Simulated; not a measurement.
# How long does PBE0 take for C2Al2Cl4N2S2?

C2Al2Cl4N2S2 has 12 atoms, and is taken here with a charge of +1 and with spin multiplicity 2. A run at the PBE0-D4/def2-TZVP level (420 basis functions) finished in 64 s, on 4 threads of an Arm Neoverse V2. Every run below took under five minutes.

Neighbour distances include: Al–Cl 2.09 Å, Al–Al 2.88 Å, C–S 1.55 Å, Al–N 1.94 Å. Single points, run with an electronic-structure code. Settings: def2-TZVP (420 functions); unrestricted; no search from other starts. Each run used 4 threads of an Arm Neoverse V2.
- PBE-D4 (started from an earlier run): 56 s; energy −3306.48517 hartree
- PBE0-D4: 64 s; energy −3306.70715 hartree

No ratio is drawn from the two times, since the runs differ in settings.

The PBE0-D4 run was launched with `dft run in.yaml --threads 4 --pin off --events-out ev --progress --plain --max-ram 6963MiB`.

Times are wall-clock times, each measured once on a shared host, where other jobs can slow it. The program was a development build of December 2026, and later builds may differ in speed. The results hold for the settings shown, and need not be converged.
